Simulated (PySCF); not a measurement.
# What revPBE and PBE0 cost for CH8B5Cl

CH8B5Cl has 15 atoms, and is taken here as neutral and with spin multiplicity 1. A run at the PBE0/pcSseg-1 level (166 basis functions) needed 9.9 s in PySCF, on 1 thread of an Arm Neoverse V2.

Neighbour distances include: B–Cl 1.71 Å, B–C 1.54 to 1.65 Å, B–B 1.68 to 1.79 Å, C–H 1.09 Å. Single point, run with PySCF 2.14.0 (with in-house routines). Settings: pcSseg-1 (166 functions); density fitting; continuum solvent, water. PBE0 took 9.9 s on 1 thread of an Arm Neoverse V2. Result: energy −626.89303 hartree, HOMO–LUMO gap 5.29 eV, dipole 2.34 D.

Another geometry was used too. Neighbour distances include: B–Cl 1.71 Å, B–C 1.54 to 1.66 Å, B–B 1.68 to 1.79 Å, C–H 1.09 Å. NMR calculation, computed with PySCF 2.14.0 (with in-house routines). Settings: pcSseg-1 (166 functions); density fitting; continuum solvent, cyclohexane. revPBE took 13 s on 1 thread of an Arm Neoverse V2. Result: mean C shielding 56.7 ppm, mean H shielding 24.65 ppm, HOMO–LUMO gap 3.23 eV.

Each time is the wall time of a single run on a host shared with other jobs, which makes it rough. Results belong to these settings; their convergence is not shown here.
